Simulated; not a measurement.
# C6H9ClF at 4 levels of theory: results, times and hardware

C6H9ClF (SMILES C[C+]1CC(F)C(Cl)C1) has 17 atoms, and is taken here with a charge of +1 and with spin multiplicity 1. A run at the CCSD(T)/def2-SVP level (161 basis functions) finished in 67 s, on 4 threads of an Arm Neoverse V1. Every run below took under five minutes.

Neighbour distances: C–Cl 1.80 Å, C–F 1.38 Å, C–C 1.45 to 1.54 Å, C–H 1.10 to 1.12 Å. Single points, computed with an electronic-structure code. Each one ran with 4 threads of an Arm Neoverse V1.

| Method | Basis | Energy (hartree) | Correlation energy (hartree) | HOMO–LUMO gap (eV) | Wall time | Notes |
| --- | --- | --- | --- | --- | --- | --- |
| PBE0 | def2-SVPD (242 functions) | −792.91010 | – | 4.30 | 9.6 s | also forces |
| MP2 | def2-TZVPP (385 functions) | −792.65476 | −1.40408 | – | 15 s | 12 frozen orbitals |
| CCSD(T) | def2-SVP (161 functions) | −791.93974 | −1.22827 | – | 67 s | 12 frozen orbitals |

No ratio to PBE0/def2-SVPD is drawn for MP2/def2-TZVPP or CCSD(T)/def2-SVP, since the runs differ in settings.

Another geometry was used too. Neighbour distances: C–Cl 1.79 Å, C–F 1.36 Å, C–C 1.44 to 1.54 Å, C–H 1.09 to 1.10 Å. Single point, run with an electronic-structure code. Settings: def2-SVP (161 functions); no search from other starts. r²SCAN-D4 took 2.3 s on 4 threads of an Arm Neoverse V1. Result: energy −793.18532 hartree.

The CCSD(T)/def2-SVP run was launched with `dft run input.yaml --threads 4 --pin off --max-ram 7830MiB --events-out events.jsonl --progress --plain --runs-dir runs`.

Times are wall-clock times, each measured once on a shared host, where other jobs can slow it. The program was a development build of December 2026, and later builds may differ in speed. Unless noted, its times include a search for a lower state from other starts. The results hold for the settings shown, and need not be converged.
